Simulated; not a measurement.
# Cd17S16: results and run times by method

The system is a supercell of composition Cd17S16. A run at the HSE06 level (33 atoms, 1×1×1 shifted k mesh) took 16 s, on one NVIDIA H100 GPU and 4 threads of an AMD EPYC 7R13 (Zen 3). Every run below took under a minute.

Cell: 33 atoms, edges of 8.247, 8.247 and 13.421 Å, angles of 90°, 90° and 120°, 23.96 Å³ per atom. Single points with forces, populations and analysis of states, computed with an electronic-structure code. Settings: a 1×1×1 shifted k mesh; no spin polarisation; symmetry off.
- r²SCAN (plane waves to 500 eV with PAW): 37 s on 4 threads of an AMD EPYC 7R13 (Zen 3); gap 1.42 eV, largest force 0.097 eV/Å
- HSE06 (plane waves to 420 eV with PAW): 16 s on one NVIDIA H100 GPU and 4 threads of an AMD EPYC 7R13 (Zen 3); largest force 0.083 eV/Å

No cost ratio is given, since the runs differ in hardware and settings. At one k point in this cell, the results of HSE06 may be off.

The HSE06 run was launched with `dft run in.yaml --threads 4 --pin off --max-ram 61750MiB --runs-dir r --events-out ev --progress --plain --backend cuda --devices 0, --max-vram 37GiB`.

Times are wall-clock times, each measured once on a shared host, where other jobs can slow it. Other jobs may have used the GPU too. The times of the program are those of a development build of December 2026. Gaps lie between the cell's highest filled and lowest empty level on the k mesh. The 1×1×1 mesh is coarse, and a denser one would cost more. The results hold for the settings shown, and need not be converged.
